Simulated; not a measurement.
# The cost of calculations on CH4ClFMoO2S

CH4ClFMoO2S (SMILES C[O][Mo]([OH])([F])(=[S])[Cl]) has 11 atoms, and is taken here as neutral and with spin multiplicity 1. A run at the CCSD(T)/def2-TZVPP level (320 basis functions) needed 3.3 min, on one NVIDIA H100 GPU and 2 threads of an AMD EPYC 7R13 (Zen 3). Every run below took under five minutes.

Neighbour distances include: Mo–Cl 2.29 Å, Mo–S 2.08 Å, Mo–F 1.87 Å, Mo–O 1.83 to 1.90 Å. Single points, computed with an electronic-structure code. Settings: core potential. Hardware for each run: one NVIDIA H100 GPU and 2 threads of an AMD EPYC 7R13 (Zen 3).

| Method | Basis | Energy (hartree) | Correlation energy (hartree) | HOMO–LUMO gap (eV) | Dipole (D) | Wall time | Notes |
| --- | --- | --- | --- | --- | --- | --- | --- |
| BLYP-D4 | def2-TZVPP (320 functions) | −1217.74014 | – | 2.62 | – | 2.8 s |  |
| revPBE-D4 | def2-TZVPP (320 functions) | −1217.61818 | – | 2.67 | – | 2.7 s |  |
| B97M-V | def2-TZVPP (320 functions) | −1217.47629 | – | 3.00 | – | 4.6 s |  |
| r²SCAN-D4 | def2-TZVPP (320 functions) | −1217.63084 | – | 2.93 | 3.21 | 3.9 s | also forces |
| CAM-B3LYP-D4 | def2-TZVPP (320 functions) | −1217.63977 | – | 6.98 | – | 5.5 s |  |
| HSE06-D4 | def2-TZVPP (320 functions) | −1217.12708 | – | 3.86 | – | 3.8 s |  |
| PBE0-D4 | def2-TZVPP (320 functions) | −1217.15545 | – | 4.63 | – | 3.3 s |  |
| B2PLYP | def2-TZVPP (320 functions) | −1217.24417 | – | – | – | 6.5 s | 14 frozen orbitals |
| MP2 | def2-QZVPP (569 functions) | −1216.27208 | −2.06199 | – | – | 5.5 s | 14 frozen orbitals |
| RPA@PBE | def2-TZVPP (320 functions) | −1216.85060 | −2.80810 | – | – | 4.9 s | 14 frozen orbitals |
| CCSD(T) | def2-TZVPP (320 functions) | −1216.12881 | −1.96232 | – | – | 3.3 min | 14 frozen orbitals |

No ratio to BLYP-D4/def2-TZVPP is drawn for the higher levels, because of different settings or a GPU on a shared host.

The CCSD(T)/def2-TZVPP run was launched with `dft run in.yaml --threads 2 --pin off --events-out ev --progress --plain --max-ram 20480MiB --backend cuda --devices 0, --max-vram 18GiB`.

Each time is the wall time of a single run on a shared host, where other jobs can slow it. Other jobs may have used the GPU too. The program was a development build of December 2026, and later builds may differ in speed. Unless noted, its times include a search for a lower state from other starts. The results hold for the settings shown, and need not be converged.
